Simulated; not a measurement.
# What r²SCAN and CCSD(T) cost for GaSiH4OF3

GaSiH4OF3 (SMILES [F][GaH2-][OH+][SiH](F)F) has 10 atoms, and is taken here as neutral and with spin multiplicity 1. A run at the CCSD(T)/def2-SVP level (126 basis functions) needed 37 s, on 2 threads of an Arm Neoverse V2. Every run below took under a minute.

Neighbour distances include: Ga–F 1.82 Å, Ga–O 2.17 Å, Si–F 1.60 Å, Si–O 1.65 Å. Single points, computed with an electronic-structure code. Hardware for each run: 2 threads of an Arm Neoverse V2.

| Method | Basis | Energy (hartree) | Correlation energy (hartree) | Wall time | Notes |
| --- | --- | --- | --- | --- | --- |
| MP2 | def2-TZVPP (270 functions) | −2589.47026 | −1.35301 | 11 s | 18 frozen orbitals |
| CCSD(T) | def2-SVP (126 functions) | −2588.37210 | −1.10195 | 37 s | 18 frozen orbitals |

No ratio is drawn from the two times, since the runs differ in settings.

Another geometry was used too. Neighbour distances include: Ga–F 1.76 Å, Ga–O 2.20 Å, Si–F 1.58 to 1.59 Å, Si–O 1.63 Å. Single point, run with an electronic-structure code. Settings: def2-SVP (126 functions); no search from other starts. r²SCAN-D4 took 2.8 s on 2 threads of an Arm Neoverse V2. Result: energy −2590.88614 hartree, HOMO–LUMO gap 6.62 eV.

The CCSD(T)/def2-SVP run was launched with `dft run input.yaml --threads 2 --pin off --max-ram 6090MiB --events-out events.jsonl --progress --plain --runs-dir runs`.

Each time is the wall time of a single run on a host shared with other jobs, which makes it rough. The program was a development build of December 2026, and later builds may differ in speed. Unless noted, its times include a search for a lower state from other starts. The results hold for the settings shown, and need not be converged.
